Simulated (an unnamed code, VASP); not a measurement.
# Ba7Zr8O23 at 3 levels of theory: results, times and hardware

The system is a supercell of composition Ba7Zr8O23. A run at the HSE06 level (38 atoms, 1×1×1 shifted k mesh) finished in 14 s in the unnamed code, on one NVIDIA H100 GPU and 4 threads of an AMD EPYC 7R13 (Zen 3).

Cell: 38 atoms, edges of 8.362 Å, angles of 90°, 15.39 Å³ per atom. Single points with forces, populations, fields on a grid and analysis of states, computed with the unnamed code. Settings: a 1×1×1 shifted k mesh; no spin polarisation; symmetry off.
- r²SCAN (plane waves to 500 eV with PAW): 23 s on 4 threads of an AMD EPYC 7R13 (Zen 3); gap 3.54 eV, largest force 0.123 eV/Å
- HSE06 (plane waves to 420 eV with PAW): 14 s on one NVIDIA H100 GPU and 4 threads of an AMD EPYC 7R13 (Zen 3); gap 4.54 eV, largest force 0.141 eV/Å

No ratio is drawn from the two times, since the runs differ in hardware and settings.

Cell: 38 atoms, edges of 8.362 Å, angles of 90°, 15.39 Å³ per atom. Its atoms' positions may differ from those above. Single points with forces and stress, run with VASP 6.6.1. Settings: plane waves to 520 eV with PAW (Ba_sv, O, Zr_sv); a 1×1×1 shifted k mesh; no spin polarisation; symmetry off. Each run used 1 MPI rank on an Intel Xeon Platinum 8259CL (Cascade Lake).
- PBEsol: gap 3.11 eV, pressure −0.4 GPa, largest force 0.096 eV/Å
- r²SCAN: gap 3.52 eV, pressure 2.2 GPa, largest force 0.225 eV/Å

The gap is 0.41 eV wider with r²SCAN than with PBEsol.

The HSE06 run was launched with `dft run in.yaml --threads 4 --pin off --max-ram 42750MiB --runs-dir r --events-out ev --progress --plain --backend cuda --devices 0, --max-vram 37GiB`.

Times are wall-clock times, each measured once on a shared host, where other jobs can slow it. Other jobs may have used the GPU too. The times of the unnamed code are those of a development build of December 2026. Gaps lie between the cell's highest filled and lowest empty level on the k mesh. The 1×1×1 mesh is coarse, and a denser one would cost more. Results belong to these settings; their convergence is not shown here.
